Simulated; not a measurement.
# The cost of calculations on C5H4FNS

C5H4FNS (SMILES Fc1cncc(S)c1) has 12 atoms, and is taken here as neutral and with spin multiplicity 1. A run at the CCSD(T)/def2-SVP level (136 basis functions) needed 40 s, on 2 threads of an Arm Neoverse V2. Every run below took under a minute.

Neighbour distances include: C–S 1.77 Å, C–F 1.34 Å, C–N 1.33 Å, C–C 1.39 to 1.41 Å. Single points, computed with an electronic-structure code. Hardware for each run: 2 threads of an Arm Neoverse V2.
- MP2 (def2-TZVPP, 315 functions; 12 frozen orbitals): 13 s; energy −744.60797 hartree, correlation energy −1.39653 hartree
- CCSD(T) (def2-SVP, 136 functions; 12 frozen orbitals): 40 s; energy −743.87548 hartree, correlation energy −1.20160 hartree

No cost ratio is given, since the runs differ in settings.

Another geometry was used too. Neighbour distances include: C–S 1.76 Å, C–F 1.34 Å, C–N 1.31 to 1.32 Å, C–C 1.38 to 1.40 Å. Single point, run with an electronic-structure code. Settings: def2-SVP (136 functions); no search from other starts. r²SCAN-D4 took 2.9 s on 2 threads of an Arm Neoverse V2. Result: energy −745.12000 hartree, HOMO–LUMO gap 4.14 eV.

The CCSD(T)/def2-SVP run was launched with `dft run input.yaml --threads 2 --pin off --max-ram 5220MiB --events-out events.jsonl --progress --plain --runs-dir runs`.

Each time is the wall time of a single run on a host shared with other jobs, which makes it rough. The program was a development build of December 2026, and later builds may differ in speed. Unless noted, its times include a search for a lower state from other starts. Results belong to these settings; their convergence is not shown here.
